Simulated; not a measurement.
# How long does CCSD(T) take for CH5ClGeSi?

CH5ClGeSi (SMILES C[SiH]1[Cl+][GeH-]1) has 9 atoms, and is taken here as neutral and with spin multiplicity 1. A run at the CCSD(T)/def2-SVP level (107 basis functions) finished in 6.6 s, on 2 threads of an Intel Xeon 6975P-C (Granite Rapids). Every run below took under ten seconds.

Neighbour distances include: Ge–Cl 2.66 Å, Ge–Si 2.40 Å, Si–Cl 2.19 Å, Si–C 1.87 Å. Single points, computed with an electronic-structure code. Hardware for each run: 2 threads of an Intel Xeon 6975P-C (Granite Rapids).

| Method | Basis | Energy (hartree) | Correlation energy (hartree) | Wall time | Notes |
| --- | --- | --- | --- | --- | --- |
| MP2 | def2-TZVPP (233 functions) | −2865.36487 | −0.72844 | 4.5 s | 20 frozen orbitals |
| CCSD(T) | def2-SVP (107 functions) | −2864.72267 | −0.65540 | 6.6 s | 20 frozen orbitals |

No cost ratio is given, since the runs differ in settings.

Another geometry was used too. Neighbour distances include: Ge–Cl 2.42 Å, Ge–Si 2.38 Å, Si–Cl 2.30 Å, Si–C 1.91 Å. Single point, run with an electronic-structure code. Settings: def2-SVP (107 functions); no search from other starts. r²SCAN-D4 took 1.4 s on 2 threads of an Intel Xeon 6975P-C (Granite Rapids). Result: energy −2867.21491 hartree, HOMO–LUMO gap 3.82 eV.

The CCSD(T)/def2-SVP run was launched with `dft run input.yaml --threads 2 --pin off --max-ram 4350MiB --events-out events.jsonl --progress --plain --runs-dir runs`.

Times are wall-clock times, each measured once on a shared host, where other jobs can slow it. The times of the program are those of a development build of December 2026. Unless noted, its times include a search for a lower state from other starts. The results hold for the settings shown, and need not be converged.
